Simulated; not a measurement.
# The cost of calculations on Ge2NH7

Ge2NH7 (SMILES [NH3+][GeH-][GeH3]) has 10 atoms, and is taken here as neutral and with spin multiplicity 1. A run at the CCSD(T)/def2-SVP level (113 basis functions) finished in 27 s, on 1 thread of an Arm Neoverse V1.

Neighbour distances: Ge–Ge 2.54 Å, Ge–N 2.23 Å, Ge–H 1.56 to 1.61 Å, N–H 1.02 Å. Single points, computed with an electronic-structure code. Each run used 1 thread of an Arm Neoverse V1.
- MP2 (def2-TZVPP, 225 functions; 19 frozen orbitals): 13 s; energy −4210.01614 hartree, correlation energy −0.74664 hartree
- CCSD(T) (def2-SVP, 113 functions; 19 frozen orbitals): 27 s; energy −4209.37260 hartree, correlation energy −0.69926 hartree

No ratio is drawn from the two times, since the runs differ in settings.

Another geometry was used too. Neighbour distances: Ge–Ge 2.48 Å, Ge–N 2.28 Å, Ge–H 1.52 to 1.62 Å, N–H 1.01 Å. Single point, computed with an electronic-structure code. Settings: def2-SVP (113 functions); no search from other starts. r²SCAN-D4 took 3.6 s on 1 thread of an Arm Neoverse V1. Result: energy −4212.34317 hartree.

The CCSD(T)/def2-SVP run was launched with `dft run input.yaml --threads 1 --pin off --max-ram 2610MiB --events-out events.jsonl --progress --plain --runs-dir runs`.

Each time is the wall time of a single run on a host shared with other jobs, which makes it rough. The times of the program are those of a development build of December 2026. Unless noted, its times include a search for a lower state from other starts. Results belong to these settings; their convergence is not shown here.
